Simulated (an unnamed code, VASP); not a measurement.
# YRhTe3: results and run times by method

The system is a crystal of composition YRhTe3. A relaxation of cell and atoms at the r²SCAN+rVV10 level (10 atoms, 4×6×4 k mesh) needed 5.2 min in the unnamed code, on 4 threads of an Arm Neoverse V1.

Starting cell: 10 atoms, space group P2_1/m, edges of 9.171, 4.165 and 7.038 Å, angles of 90°, 111.3° and 90°, 25.05 Å³ per atom. Relaxation of cell and atoms, computed with the unnamed code. Settings: plane waves to 500 eV with PAW; a 4×6×4 k mesh; no spin polarisation. r²SCAN+rVV10 took 5.2 min on 4 threads of an Arm Neoverse V1. Result: relaxed volume 26.02 Å³/atom, no gap.

The cell is the same as at the start above. Single point with forces and stress, computed with VASP 6.6.1. Settings: plane waves to 500 eV with PAW (Rh_pv, Te, Y_sv); a 4×6×2 k mesh; no spin polarisation; PBEsol. Result: no gap, pressure 0.0 GPa, largest force 0.015 eV/Å.

The r²SCAN+rVV10 run was launched with `dft run input.yaml --threads 4 --pin off --max-ram 4608MiB --backend cpu --events-out ev --progress --plain --runs-dir out`.

Each time is the wall time of a single run on a host shared with other jobs, which makes it rough. The unnamed code was a development build of December 2026, and later builds may differ in speed. The 4×6×2 mesh is coarse, and a denser one would cost more. Results belong to these settings; their convergence is not shown here.
